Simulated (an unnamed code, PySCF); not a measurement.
# C8H4S: results and run times by method

C8H4S (SMILES C#Cc1ccc(C#C)s1) has 13 atoms, and is taken here as neutral and with spin multiplicity 1. A run at the CCSD(T)/def2-SVP level (150 basis functions) needed 2.7 min in the unnamed code, on 2 threads of an AMD EPYC (Zen 3).

Neighbour distances: C–S 1.74 Å, C–C 1.22 to 1.41 Å, C–H 1.07 to 1.09 Å. Single points, computed with the unnamed code. Each run used 2 threads of an AMD EPYC (Zen 3).
- MP2 (def2-TZVPP, 346 functions; 13 frozen orbitals): 53 s; energy −704.17371 hartree, correlation energy −1.40045 hartree
- CCSD(T) (def2-SVP, 150 functions; 13 frozen orbitals): 2.7 min; energy −703.54050 hartree, correlation energy −1.24529 hartree

No ratio is drawn from the two times, since the runs differ in settings.

Another geometry was used too. Neighbour distances: C–S 1.74 Å, C–C 1.20 to 1.40 Å, C–H 1.05 to 1.08 Å. NMR calculation, computed with PySCF 2.14.0 (with in-house routines). Settings: pcSseg-1 (180 functions); density fitting; continuum solvent, chloroform; B97-2. Result: mean C shielding 76.3 ppm, mean H shielding 26.29 ppm, HOMO–LUMO gap 4.44 eV.

Neighbour distances: C–S 1.74 Å, C–C 1.20 to 1.40 Å, C–H 1.05 to 1.08 Å. Single point, computed with the unnamed code. Settings: def2-SVP (150 functions); no search from other starts. r²SCAN-D4 took 2.0 s on 4 threads of an Arm Neoverse V2. Result: energy −704.74463 hartree.

The CCSD(T)/def2-SVP run was launched with `dft run input.yaml --threads 2 --pin off --max-ram 5220MiB --events-out events.jsonl --progress --plain --runs-dir runs`.

Each time is the wall time of a single run on a shared host, where other jobs can slow it. The unnamed code was a development build of December 2026, and later builds may differ in speed. Unless noted, its times include a search for a lower state from other starts. Results belong to these settings; their convergence is not shown here.
